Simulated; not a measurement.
# Timings for C18H18LaN3O6: PBE, PBE0 and more

C18H18LaN3O6 has 46 atoms, and is taken here as neutral and with spin multiplicity 3, which need not be its ground state. A run at the PBE0-D4/def2-TZVP level (985 basis functions) needed 17 s, on one NVIDIA H100 GPU and 2 threads of an AMD EPYC 7R13 (Zen 3).

Neighbour distances include: La–O 2.43 Å, La–C 3.50 Å, C–O 1.27 Å, C–N 1.18 Å. Single points, run with an electronic-structure code. Settings: def2-TZVP (985 functions); unrestricted; no search from other starts; density fitting; core potential. Hardware for each run: one NVIDIA H100 GPU and 2 threads of an AMD EPYC 7R13 (Zen 3).

| Method | Energy (hartree) | Wall time | Notes |
| --- | --- | --- | --- |
| PBE-D4 | −1343.14590 | 16 s | started from an earlier run |
| r²SCAN-D4 | −1343.94605 | 22 s | started from an earlier run |
| PBE0-D4 | −1343.13751 | 17 s |  |

No ratio to PBE-D4 is drawn for r²SCAN-D4 or PBE0-D4, because of different settings or a start from an earlier run.

The PBE0-D4 run was launched with `dft run in.yaml --threads 2 --pin off --events-out ev --progress --plain --max-ram 32768MiB --backend cuda --devices 0, --max-vram 18GiB`.

Times are wall-clock times, each measured once on a host shared with other jobs, which makes it rough. Other jobs may have used the GPU too. The program was a development build of December 2026, and later builds may differ in speed. The results hold for the settings shown, and need not be converged.
